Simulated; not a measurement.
# How long does HSE06 take for HgS?

The system is a crystal of composition HgS. A run at the HSE06 level (4 atoms, 6×6×2 k mesh) needed 23 s, on 4 threads of an Arm Neoverse V1. Every run below took under five minutes.

Cell: 4 atoms, space group P6_3/mmc, edges of 4.330, 4.330 and 6.373 Å, angles of 90°, 90° and 120°, 25.87 Å³ per atom. Single points with forces and stress, computed with an electronic-structure code. Settings: no spin polarisation.

| Method | Basis | k mesh | Gap (eV) | Pressure (GPa) | Wall time | Hardware | Notes |
| --- | --- | --- | --- | --- | --- | --- | --- |
| PBE | PAW, 420 eV | 12×12×4 | none | 1.6 | 5.1 s | 2 threads, Arm Neoverse V2 | also bands on a path |
| r²SCAN | PAW, 500 eV | 6×6×4 | 0.02 | 0.0 | 4.0 s | 2 threads, Arm Neoverse V2 |  |
| HSE06 | PAW, 420 eV | 6×6×2 | 0.51 | −0.1 | 23 s | 4 threads, Arm Neoverse V1 |  |

No ratio to PBE is drawn for r²SCAN or HSE06, since the runs differ in hardware or settings.

Starting cell: 4 atoms, space group P6_3/mmc, edges of 3.918, 3.918 and 6.663 Å, angles of 90°, 90° and 120°, 22.14 Å³ per atom. Relaxation of cell and atoms, run with an electronic-structure code. Further output: fields on a grid. Settings: plane waves to 500 eV with PAW; a 12×12×4 k mesh; no spin polarisation. r²SCAN took 96 s on 2 threads of an Intel Xeon at 2.5 GHz (Skylake/Cascade Lake). Result: relaxed volume 21.54 Å³/atom, no gap.

The HSE06 run was launched with `dft run input.yaml --threads 4 --pin off --max-ram 3686MiB --backend cpu --events-out ev --progress --plain --runs-dir out`.

Each time is the wall time of a single run on a shared host, where other jobs can slow it. The program was a development build of December 2026, and later builds may differ in speed. Gaps are read on the k mesh, which can miss the band edges. Results belong to these settings; their convergence is not shown here.
